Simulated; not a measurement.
# The cost of calculations on Li2PdO2

The system is a crystal of composition Li2PdO2. A run at the HSE06 level (5 atoms, 6×6×6 k mesh) needed 57 s, on one NVIDIA H100 GPU and 2 threads of an AMD EPYC 7R13 (Zen 3). Every run below took under a minute.

Cell: 5 atoms, space group Immm, edges of 5.188 Å, angles of 146.5°, 137.7° and 55°, 10.30 Å³ per atom. Single points, computed with an electronic-structure code. Settings: no spin polarisation.

| Method | Basis | k mesh | Gap (eV) | Pressure (GPa) | Largest force (eV/Å) | Wall time | Hardware | Notes |
| --- | --- | --- | --- | --- | --- | --- | --- | --- |
| PBE | PAW, 420 eV | 8×8×8 | 1.28 | – | – | 34 s | 2 threads, AMD EPYC 7R13 (Zen 3) | also optical spectra |
| r²SCAN | PAW, 500 eV | 8×8×8 | 1.65 | – | – | 23 s | 2 threads, AMD EPYC 7R13 (Zen 3) | also bands on a path, fields on a grid and Wannier functions |
| HSE06 | PAW, 420 eV | 6×6×6 | 3.27 | −1.3 | 0.325 | 57 s | 1 × NVIDIA H100 + 2 threads, AMD EPYC 7R13 (Zen 3) | also forces, stress and bands on a path |

No ratio to PBE is drawn for r²SCAN or HSE06, since the runs differ in hardware or settings.

The r²SCAN run was launched with `dft run input.yaml --threads 2 --pin off --max-ram 20275MiB --backend cpu --events-out ev --progress --plain --runs-dir out`.

Each time is the wall time of a single run on a shared host, where other jobs can slow it. Other jobs may have used the GPU too. The times of the program are those of a development build of December 2026. Gaps are read on the k mesh, which can miss the band edges. Results belong to these settings; their convergence is not shown here.
